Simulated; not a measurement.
# AlSiHSO2: results and run times by method

AlSiHSO2 (SMILES [OH][Al-]12[O][Si]1=[S+]2) has 6 atoms, and is taken here as neutral and with spin multiplicity 1. A run at the MP2/def2-TZVPP level (202 basis functions) needed 20 s, on 1 thread of an AMD EPYC (Zen 3). Every run below took under a minute.

Neighbour distances include: Si–S 2.25 Å, Al–S 2.17 Å, Al–Si 2.62 Å, Si–O 1.68 Å. Single points, run with an electronic-structure code. Each run used 1 thread of an AMD EPYC (Zen 3).

| Method | Basis | Energy (hartree) | Correlation energy (hartree) | HOMO–LUMO gap (eV) | Dipole (D) | Wall time | Notes |
| --- | --- | --- | --- | --- | --- | --- | --- |
| PBE0 | def2-TZVPD (221 functions) | −1080.93037 | – | 5.05 | 1.89 | 37 s | also forces |
| MP2 | def2-TZVPP (202 functions) | −1079.80114 | −0.80953 | – | – | 20 s | 17 frozen orbitals |
| CCSD(T) | def2-SVP (87 functions) | −1079.13671 | −0.67327 | – | – | 14 s | 17 frozen orbitals |

No ratio to PBE0/def2-TZVPD is drawn for MP2/def2-TZVPP or CCSD(T)/def2-SVP, since the runs differ in settings.

Another geometry was used too. Neighbour distances include: Si–S 2.33 Å, Al–S 2.19 Å, Al–Si 2.63 Å, Si–O 1.61 Å. Single point, computed with an electronic-structure code. Settings: def2-SVP (87 functions); no search from other starts. r²SCAN-D4 took 9.3 s on 1 thread of an AMD EPYC (Zen 3). Result: energy −1080.78931 hartree.

A busy host probably lengthened the run of r²SCAN-D4.

The MP2/def2-TZVPP run was launched with `dft run input.yaml --threads 1 --pin off --max-ram 2610MiB --events-out events.jsonl --progress --plain --runs-dir runs`.

Each time is the wall time of a single run on a shared host, where other jobs can slow it. The times of the program are those of a development build of December 2026. Unless noted, its times include a search for a lower state from other starts. Results belong to these settings; their convergence is not shown here.
